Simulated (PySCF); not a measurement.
# Timings for C7H9B: HCTH407, PBE0 and more

C7H9B (SMILES C#CC#CCB(C)C) has 17 atoms, and is taken here as neutral and with spin multiplicity 1. An NMR calculation at the PBE0/pcSseg-1 level (181 basis functions) took 31 s in PySCF, on 1 thread of an Arm Neoverse V1. Every run below took under a minute.

Neighbour distances: C–C 1.20 to 1.44 Å, B–C 1.57 to 1.59 Å, C–H 1.05 to 1.10 Å. NMR calculations, computed with PySCF 2.14.0 (with in-house routines). Settings: density fitting. Hardware for each run: 1 thread of an Arm Neoverse V1.

| Method | Basis | Mean C shielding (ppm) | Mean H shielding (ppm) | HOMO–LUMO gap (eV) | Wall time | Notes |
| --- | --- | --- | --- | --- | --- | --- |
| HCTH407 | IGLO-II (230 functions) | 140.3 | 30.72 | 4.58 | 23 s | continuum solvent, chloroform |
| OLYP | 6-311G** (198 functions) | 141.3 | 30.74 | 4.12 | 44 s | also field gradients and a triplet excitation |
| PBE0 | pcSseg-1 (181 functions) | 136.3 | 30.33 | 6.21 | 31 s | also field gradients |

No ratio to HCTH407/IGLO-II is drawn for PBE0/pcSseg-1, since the runs differ in settings.

Each time is the wall time of a single run on a host shared with other jobs, which makes it rough. Results belong to these settings; their convergence is not shown here.
